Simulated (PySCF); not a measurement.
# Timings for C4H7NO2Si: KT2 and PBE0

C4H7NO2Si (SMILES CCC(=O)O[SiH2]C#N) has 15 atoms, and is taken here as neutral and with spin multiplicity 1. A TDDFT calculation at the PBE0/def2-SVPD level (226 basis functions) needed 31 s in PySCF, on 1 thread of an Arm Neoverse V2. Every run below took under a minute.

Neighbour distances include: Si–O 1.65 Å, Si–C 1.87 Å, C–O 1.20 to 1.34 Å, C–N 1.14 Å. TDDFT calculations with polarisability, run with PySCF 2.14.0 (with in-house routines). Settings: density fitting. Hardware for each run: 1 thread of an Arm Neoverse V2.

| Method | Basis | Lowest singlet excitation (eV) | HOMO–LUMO gap (eV) | Wall time | Notes |
| --- | --- | --- | --- | --- | --- |
| KT2 | 3-21G (90 functions) | 5.29 | 5.13 | 15 s | 3 singlets and 5 triplets; Tamm–Dancoff |
| PBE0 | def2-SVPD (226 functions) | 5.84 | 7.53 | 31 s | 6 singlets and 2 triplets |

No ratio is drawn from the two times, since the runs differ in settings.

Each time is the wall time of a single run on a host shared with other jobs, which makes it rough. Results belong to these settings; their convergence is not shown here.
